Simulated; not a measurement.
# Mg4H6: results and run times by method

Mg4H6 has 10 atoms, and is taken here with a charge of −1 and with spin multiplicity 2. A run at the PBE0-D4/def2-TZVPD level (194 basis functions) finished in 7.5 s, on 4 threads of an Arm Neoverse V1, building on an earlier run. Every run below took under a minute.

Neighbour distances: Mg–Mg 2.79 to 3.00 Å, Mg–H 1.71 to 2.09 Å. Single points, run with an electronic-structure code. Settings: def2-TZVPD (194 functions); unrestricted; no search from other starts; started from an earlier run. Hardware for each run: 4 threads of an Arm Neoverse V1.
- PBE-D4: 4.6 s; energy −803.42643 hartree
- r²SCAN-D4: 13 s; energy −803.82166 hartree
- PBE0-D4: 7.5 s; energy −803.50751 hartree

No ratio to PBE-D4 is drawn for r²SCAN-D4 or PBE0-D4, because of a start from an earlier run. The highest filled level lies above zero in at least one run, where the extra charge is then held only by the finite basis.

The PBE0-D4 run was launched with `dft run in.yaml --threads 4 --pin off --events-out ev --progress --plain --max-ram 3916MiB`.

Each time is the wall time of a single run on a host shared with other jobs, which makes it rough. The program was a development build of December 2026, and later builds may differ in speed. Results belong to these settings; their convergence is not shown here.
